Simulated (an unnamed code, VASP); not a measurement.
# How long does HSE06 take for ZrNBr?

The system is a crystal of composition ZrNBr. A run at the HSE06 level (6 atoms, 3×3×2 k mesh) finished in 19 min in VASP, with 1 MPI rank on an AMD EPYC 7R13 (Zen 3).

Starting cell: 6 atoms, space group P4/nmm, edges of 4.228, 4.228 and 6.219 Å, angles of 90°, 18.53 Å³ per atom. Relaxation of cell and atoms, run with the unnamed code. Settings: plane waves to 420 eV with PAW; a 10×10×6 k mesh; no spin polarisation; PBE. Result: relaxed volume 18.63 Å³/atom, no gap.

Another cell: 6 atoms, space group P4/nmm, edges of 3.832, 3.832 and 7.723 Å, angles of 90°, 18.90 Å³ per atom. Single point with forces and stress, computed with VASP 6.6.1. Settings: plane waves to 520 eV with PAW (Br, N, Zr_sv); a 3×3×2 k mesh; no spin polarisation. HSE06 took 19 min with 1 MPI rank on an AMD EPYC 7R13 (Zen 3). Result: gap 3.02 eV, pressure −10.7 GPa, largest force 3.578 eV/Å.

The forces show that the atoms are well away from equilibrium. The time of HSE06 includes a first step with PBE, which took 22 s. A busy host probably lengthened the run of HSE06.

Each step of the HSE06 run was launched with `mpirun -np 1 vasp_std > vasp.out`.

Each time is the wall time of a single run on a host shared with other jobs, which makes it rough. Gaps are read on the k mesh, which can miss the band edges. The results hold for the settings shown, and need not be converged.
